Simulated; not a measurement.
# GaSi2HClF at 2 levels of theory: results, times and hardware

GaSi2HClF (SMILES [F][Ga+][Si-]=[SiH]Cl) has 6 atoms, and is taken here as neutral and with spin multiplicity 1. A run at the r²SCAN-D4/def2-SVP level (105 basis functions) finished in 1.2 s, on 2 threads of an Intel Xeon 6975P-C (Granite Rapids). Every run below took under ten seconds.

Neighbour distances include: Ga–Si 2.69 Å, Ga–F 1.82 Å, Si–Cl 2.09 Å, Si–Si 2.22 Å. Single points, run with an electronic-structure code. Each run used 2 threads of an Intel Xeon 6975P-C (Granite Rapids).
- r²SCAN-D4 (def2-SVP, 105 functions; no search from other starts): 1.2 s; energy −3063.72153 hartree, HOMO–LUMO gap 1.14 eV
- HF (STO-3G, 51 functions): 0.99 s; energy −3025.15842 hartree

No cost ratio is given, since the runs differ in settings.

The r²SCAN-D4/def2-SVP run was launched with `dft run input.yaml --threads 2 --pin off --max-ram 4350MiB --events-out events.jsonl --progress --plain --runs-dir runs`.

Times are wall-clock times, each measured once on a shared host, where other jobs can slow it. The times of the program are those of a development build of December 2026. Unless noted, its times include a search for a lower state from other starts. Results belong to these settings; their convergence is not shown here.
